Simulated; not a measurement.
# What HF and r²SCAN cost for CH4AlF2Si

CH4AlF2Si (SMILES F[SiH3].[CH][Al][F]) has 9 atoms, and is taken here as neutral and with spin multiplicity 2. A run at the r²SCAN-D4/def2-SVP level (98 basis functions) needed 3.3 s, on 2 threads of an Intel Xeon Platinum 8259CL (Cascade Lake).

Neighbour distances include: Si–F 1.64 Å, Al–F 1.67 Å, Al–C 1.87 Å, Si–H 1.45 Å. No bond of normal length joins CHAlF and SiH3F, which come within 2.42 Å. Single points, computed with an electronic-structure code. Settings: unrestricted. Each one ran with 2 threads of an Intel Xeon Platinum 8259CL (Cascade Lake).
- r²SCAN-D4 (def2-SVP, 98 functions; no search from other starts): 3.3 s; energy −771.55380 hartree
- HF (STO-3G, 37 functions): 0.95 s; energy −760.27669 hartree

No ratio is drawn from the two times, since the runs differ in settings. ⟨S²⟩ of the unrestricted determinant reaches 1.03, against 0.75 for a pure spin state.

The r²SCAN-D4/def2-SVP run was launched with `dft run input.yaml --threads 2 --pin off --max-ram 4350MiB --events-out events.jsonl --progress --plain --runs-dir runs`.

Times are wall-clock times, each measured once on a host shared with other jobs, which makes it rough. The times of the program are those of a development build of December 2026. Unless noted, its times include a search for a lower state from other starts. The results hold for the settings shown, and need not be converged.
